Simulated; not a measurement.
# How long does CCSD(T) take for C3H8SSi?

C3H8SSi (SMILES C[SiH2]CC=S) has 13 atoms, and is taken here as neutral and with spin multiplicity 1. A run at the CCSD(T)/def2-TZVPP level (289 basis functions) finished in 3.2 min, on 4 threads of an Arm Neoverse V2. Every run below took under five minutes.

Neighbour distances include: C–S 1.62 Å, Si–C 1.87 to 1.91 Å, C–C 1.47 Å, Si–H 1.49 Å. Single points, computed with an electronic-structure code. Hardware for each run: 4 threads of an Arm Neoverse V2.

| Method | Basis | Energy (hartree) | Correlation energy (hartree) | HOMO–LUMO gap (eV) | Dipole (D) | Wall time | Notes |
| --- | --- | --- | --- | --- | --- | --- | --- |
| LDA | def2-TZVPP (289 functions) | −803.20606 | – | 2.12 | – | 1.5 s |  |
| BLYP-D4 | def2-TZVPP (289 functions) | −806.82486 | – | 2.20 | – | 2.5 s |  |
| B97M-V | def2-TZVPP (289 functions) | −806.70518 | – | 2.67 | – | 10 s |  |
| r²SCAN-D4 | def2-TZVPP (289 functions) | −806.74899 | – | 2.53 | 3.13 | 5.5 s | also forces |
| HSE06-D4 | def2-TZVPP (289 functions) | −806.45100 | – | 3.54 | – | 3.9 s |  |
| LC-ωPBE | def2-TZVPP (289 functions) | −806.58733 | – | 9.28 | – | 3.1 s |  |
| PBE0-D4 | def2-TZVPP (289 functions) | −806.47310 | – | 4.32 | – | 3.7 s |  |
| PBE-QIDH | def2-TZVPP (289 functions) | −806.27605 | – | – | – | 7.5 s | 13 frozen orbitals |
| MP2 | def2-QZVPP (551 functions) | −805.67352 | −0.86571 | – | – | 31 s | 13 frozen orbitals |
| RPA@PBE | def2-TZVPP (289 functions) | −806.11785 | −1.39527 | – | – | 6.0 s | 13 frozen orbitals |
| CCSD(T) | def2-TZVPP (289 functions) | −805.69097 | −0.90893 | – | – | 3.2 min | 13 frozen orbitals |

At the same numerical settings on the same kind of machine, PBE-QIDH/def2-TZVPP took about 5.0 times as long as LDA/def2-TZVPP, RPA@PBE/def2-TZVPP about 4.0 times and CCSD(T)/def2-TZVPP about 130 times. No ratio to LDA/def2-TZVPP is drawn for r²SCAN-D4/def2-TZVPP or MP2/def2-QZVPP, since the runs differ in settings.

Each time is the wall time of a single run on a shared host, where other jobs can slow it. The program was a development build of December 2026, and later builds may differ in speed. Unless noted, its times include a search for a lower state from other starts. Results belong to these settings; their convergence is not shown here.
